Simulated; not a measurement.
# C2HAlF: results and run times by method

C2HAlF has 5 atoms, and is taken here with a charge of −1 and with spin multiplicity 1. A run at the r²SCAN-D4/def2-SVPD level (95 basis functions) finished in 3.3 s, on 1 thread of an Arm Neoverse V1. Every run below took under ten seconds.

Neighbour distances: Al–C 2.11 Å, C–F 1.35 Å, C–C 1.22 Å. No bond of normal length joins C2AlF and H, which come within 2.01 Å. Single points, computed with an electronic-structure code. Each run used 1 thread of an Arm Neoverse V1.

| Method | Basis | Energy (hartree) | Wall time | Notes |
| --- | --- | --- | --- | --- |
| r²SCAN-D4 | def2-SVPD (95 functions) | −418.58521 | 3.3 s | no search from other starts |
| HF | STO-3G (25 functions) | −411.95639 | 0.19 s |  |

No cost ratio is given, since the runs differ in settings.

The r²SCAN-D4/def2-SVPD run was launched with `dft run input.yaml --threads 1 --pin off --max-ram 2610MiB --events-out events.jsonl --progress --plain --runs-dir runs`.

Times are wall-clock times, each measured once on a host shared with other jobs, which makes it rough. The times of the program are those of a development build of December 2026. Unless noted, its times include a search for a lower state from other starts. Results belong to these settings; their convergence is not shown here.
